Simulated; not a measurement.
# Timings for InHOF: PBE, MP2 and more

InHOF has 4 atoms, and is taken here as neutral and with spin multiplicity 2. A run at the MP2/def2-TZVPP level (126 basis functions) needed 11 s, on 1 thread of an Arm Neoverse V2. Every run below took under a minute.

Neighbour distances: In–F 1.96 Å, In–O 2.03 Å, In–H 1.70 Å. Single points, run with an electronic-structure code. Settings: def2-TZVPP (126 functions); unrestricted; core potential. Each one ran with 1 thread of an Arm Neoverse V2.
- PBE: 11 s; energy −365.65905 hartree
- r²SCAN: 17 s; energy −365.82651 hartree
- HF: 11 s; energy −364.15214 hartree
- B3LYP: 10 s; energy −365.89924 hartree
- ωB97M-V: 39 s; energy −365.73088 hartree
- MP2 (6 frozen orbitals): 11 s; energy −364.87241 hartree, correlation energy −0.72025 hartree

No ratio to PBE is drawn for the higher levels, because of different settings or searches for a lower state.

The MP2 run was launched with `dft run molecule.yaml --threads 1 --pin off --max-ram 3480MiB --events-out events.jsonl --progress --plain --runs-dir runs`.

Each time is the wall time of a single run on a host shared with other jobs, which makes it rough. The times of the program are those of a development build of December 2026. Unless noted, its times include a search for a lower state from other starts. The results hold for the settings shown, and need not be converged.
